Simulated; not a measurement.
# C2H3GaS2 at 4 levels of theory: results, times and hardware

C2H3GaS2 has 8 atoms, and is taken here as neutral and with spin multiplicity 1. A run at the CCSD(T)/def2-SVP level (111 basis functions) finished in 19 s, on 2 threads of an Intel Xeon at 2.5 GHz (Skylake/Cascade Lake). Every run below took under a minute.

Neighbour distances include: Ga–S 2.23 Å, C–S 1.80 Å, C–C 1.34 Å, Ga–H 1.55 Å. Single points, computed with an electronic-structure code. Hardware for each run: 2 threads of an Intel Xeon at 2.5 GHz (Skylake/Cascade Lake).

| Method | Basis | Energy (hartree) | Correlation energy (hartree) | HOMO–LUMO gap (eV) | Dipole (D) | Wall time | Notes |
| --- | --- | --- | --- | --- | --- | --- | --- |
| PBE0 | def2-TZVPD (247 functions) | −2798.71819 | – | 5.14 | 1.47 | 26 s | also forces |
| MP2 | def2-TZVPP (236 functions) | −2796.75590 | −0.88319 | – | – | 18 s | 21 frozen orbitals |
| CCSD(T) | def2-SVP (111 functions) | −2796.04788 | −0.78808 | – | – | 19 s | 21 frozen orbitals |

No ratio to PBE0/def2-TZVPD is drawn for MP2/def2-TZVPP or CCSD(T)/def2-SVP, since the runs differ in settings.

Another geometry was used too. Neighbour distances include: Ga–S 2.24 Å, C–S 1.80 Å, C–C 1.32 Å, Ga–H 1.58 Å. Single point, computed with an electronic-structure code. Settings: def2-SVP (111 functions); no search from other starts. r²SCAN-D4 took 5.1 s on 2 threads of an Intel Xeon at 2.5 GHz (Skylake/Cascade Lake). Result: energy −2798.62912 hartree.

The CCSD(T)/def2-SVP run was launched with `dft run input.yaml --threads 2 --pin off --max-ram 4350MiB --events-out events.jsonl --progress --plain --runs-dir runs`.

Times are wall-clock times, each measured once on a host shared with other jobs, which makes it rough. The program was a development build of December 2026, and later builds may differ in speed. Unless noted, its times include a search for a lower state from other starts. Results belong to these settings; their convergence is not shown here.
